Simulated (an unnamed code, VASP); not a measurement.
# What r²SCAN cost for KGaCl4

The system is a crystal of composition KGaCl4. A relaxation of cell and atoms at the r²SCAN+rVV10 level (6 atoms, 6×6×4 k mesh) needed 79 min in VASP, with 1 MPI rank on an Intel Xeon.

Starting cell: 6 atoms, space group P4/mmm, edges of 4.800, 4.800 and 7.531 Å, angles of 90°, 28.92 Å³ per atom. Relaxation of cell and atoms, computed with VASP 6.6.1. Settings: plane waves to 550 eV with PAW (Cl, Ga_d, K_sv); a 6×6×4 k mesh; no spin polarisation. r²SCAN+rVV10 took 79 min with 1 MPI rank on an Intel Xeon. Result: relaxed volume 28.78 Å³/atom, gap 1.69 eV.

The time of r²SCAN+rVV10 includes a first relaxation with PBE, which took 13 min.

Starting cell: 12 atoms, space group P1, edges of 4.764, 9.584 and 7.548 Å, angles of 88.5°, 90.2° and 89°, 28.71 Å³ per atom. Relaxation of cell and atoms, computed with the unnamed code. Further output: fields on a grid. Settings: plane waves to 420 eV with PAW; a 4×2×2 k mesh; no spin polarisation; PBEsol. Result: relaxed volume 30.60 Å³/atom, gap 4.48 eV.

Each step of the r²SCAN+rVV10 run was launched with `mpirun -np 1 vasp_std > vasp.out`.

Each time is the wall time of a single run on a shared host, where other jobs can slow it. Gaps are read on the k mesh, which can miss the band edges. Results belong to these settings; their convergence is not shown here.
